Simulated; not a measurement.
The cost of calculations on CH7BGeSe

CH7BGeSe (SMILES C[B]([GeH3])[SeH]) has 11 atoms, and is taken here as neutral and with spin multiplicity 1. A run at the CCSD(T)/def2-TZVPP level (256 basis functions) needed 5.5 min, on 4 threads of an Arm Neoverse V1. Every run below took under ten minutes.

Neighbour distances include: B–Se 1.91 Å, B–Ge 2.07 Å, B–C 1.56 Å, Se–H 1.48 Å. Single points, computed with an electronic-structure code. Hardware for each run: 4 threads of an Arm Neoverse V1.

Method     Basis                       Energy (hartree)  Correlation energy (hartree)  HOMO–LUMO gap (eV)  Dipole (D)  Wall time  Notes
PBE-D4     def2-TZVPP (256 functions)  −4544.98865       –                             4.39                1.67        3.2 s      also forces
r²SCAN-D4  def2-TZVPP (256 functions)  −4545.70427       –                             4.88                1.73        7.0 s      also forces
B3LYP-D4   def2-TZVPP (256 functions)  −4545.87406       –                             5.94                1.67        7.0 s      also forces
PBE0-D4    def2-TZVPP (256 functions)  −4545.13853       –                             6.32                –           4.4 s
ωB97X-V    def2-TZVPP (256 functions)  −4545.33827       –                             10.69               –           11 s
B2PLYP     def2-TZVPP (256 functions)  −4544.94592       –                             –                   –           8.0 s      20 frozen orbitals
MP2        def2-QZVPP (502 functions)  −4543.37749       −1.40696                      –                   –           36 s       20 frozen orbitals
CCSD(T)    def2-TZVPP (256 functions)  −4542.77431       −0.89583                      –                   –           5.5 min    20 frozen orbitals

At the same numerical settings on the same kind of machine, r²SCAN-D4/def2-TZVPP took about 2.2 times as long as PBE-D4/def2-TZVPP, and B3LYP-D4/def2-TZVPP about 2.2 times. No ratio to PBE-D4/def2-TZVPP is drawn for the other higher levels, since the runs differ in settings.

The CCSD(T)/def2-TZVPP run was launched with:
    dft run in.yaml --threads 4 --pin off --events-out ev --progress --plain --max-ram 10444MiB

Times are wall-clock times, each measured once on a shared host, where other jobs can slow it. The times of the program are those of a development build of December 2026. Unless noted, its times include a search for a lower state from other starts. The results hold for the settings shown, and need not be converged.
